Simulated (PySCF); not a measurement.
# Timings for C2BiN2: BP86, ωB97X and more

C2BiN2 has 5 atoms, and is taken here with a charge of +1 and with spin multiplicity 1. A run at the ωB97X level (82 basis functions) needed 2.5 s in PySCF, on 2 threads of an AMD EPYC 9R45 (Zen 5), building on an earlier run. Every run below took under ten seconds.

Neighbour distances: C–Bi 2.20 Å, C–N 1.18 Å. Single points with forces, run with PySCF 2.14.0. Settings: Bi def2-SVP with ECP60, C def2-SVP, N def2-SVP (82 functions); density fitting; started from an earlier run. Each one ran with 2 threads of an AMD EPYC 9R45 (Zen 5).

| Method | Energy (hartree) | HOMO–LUMO gap (eV) | Wall time |
| --- | --- | --- | --- |
| BP86 | −399.96016 | 1.75 | 2.3 s |
| revPBE | −399.84910 | 1.79 | 2.2 s |
| M06-L | −399.91330 | 2.15 | 2.6 s |
| ωB97X | −399.77566 | 7.97 | 2.5 s |

No ratio to BP86 is drawn for M06-L or ωB97X, because of a start from an earlier run.

The ωB97X run was launched with `OMP_NUM_THREADS=2 python run.py`.

Times are wall-clock times, each measured once on a shared host, where other jobs can slow it. The results hold for the settings shown, and need not be converged.
